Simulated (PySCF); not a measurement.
# How long does CAM-B3LYP take for C6H10N2?

C6H10N2 (SMILES CC(C)c1ncc[nH]1) has 18 atoms, and is taken here as neutral and with spin multiplicity 1. A run at the CAM-B3LYP/def2-TZVP level (308 basis functions) took 75 s in PySCF, on 1 thread of an Intel Xeon at 2.5 GHz.

Neighbour distances: C–N 1.31 to 1.37 Å, C–C 1.37 to 1.53 Å, N–H 1.01 Å, C–H 1.09 to 1.10 Å. NMR calculation with field gradients, computed with PySCF 2.14.0 (with in-house routines). Settings: pcSseg-1 (186 functions); density fitting; continuum solvent, chloroform. ωB97X-D took 76 s on 1 thread of an Intel Xeon at 2.5 GHz. Result: mean C shielding 102.3 ppm, mean H shielding 28.07 ppm, HOMO–LUMO gap 10.96 eV.

The geometry is the same as above. Single point, run with PySCF 2.14.0 (with in-house routines). Settings: def2-TZVP (308 functions); density fitting; continuum solvent, chloroform. CAM-B3LYP took 75 s on 1 thread of an Intel Xeon at 2.5 GHz. Result: energy −344.11986 hartree, HOMO–LUMO gap 9.60 eV, dipole 4.56 D.

Each time is the wall time of a single run on a host shared with other jobs, which makes it rough. The results hold for the settings shown, and need not be converged.
